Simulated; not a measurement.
# CH2AsN: results and run times by method

CH2AsN (SMILES C1=N[AsH]1) has 5 atoms, and is taken here as neutral and with spin multiplicity 3, which need not be its ground state. A run at the B3LYP5/def2-SVP level (70 basis functions) finished in 2.0 s, on 2 threads of an Intel Xeon at 2.6 GHz.

Neighbour distances include: As–N 2.01 Å, C–As 1.93 Å, C–N 1.23 Å, As–H 1.53 Å. Single point with forces, computed with an electronic-structure code. Settings: cc-pVTZ (131 functions); unrestricted. B97M-V took 48 s on 2 threads of an Intel Xeon at 2.6 GHz. Result: energy −2329.39414 hartree, dipole 1.80 D.

Another geometry was used too. Neighbour distances include: As–N 1.97 Å, C–As 1.78 Å, C–N 1.47 Å, As–H 1.39 Å. The geometry need not be a minimum. Single point, computed with an electronic-structure code. Settings: def2-SVP (70 functions); unrestricted. B3LYP5 took 2.0 s on 2 threads of an Intel Xeon at 2.6 GHz. Result: energy −2329.19894 hartree.

The B3LYP5/def2-SVP run was launched with `dft run in.yaml --threads 2 --pin off --events-out ev --progress --plain --max-ram 4352MiB`.

Each time is the wall time of a single run on a host shared with other jobs, which makes it rough. The program was a development build of December 2026, and later builds may differ in speed. Unless noted, its times include a search for a lower state from other starts. Results belong to these settings; their convergence is not shown here.
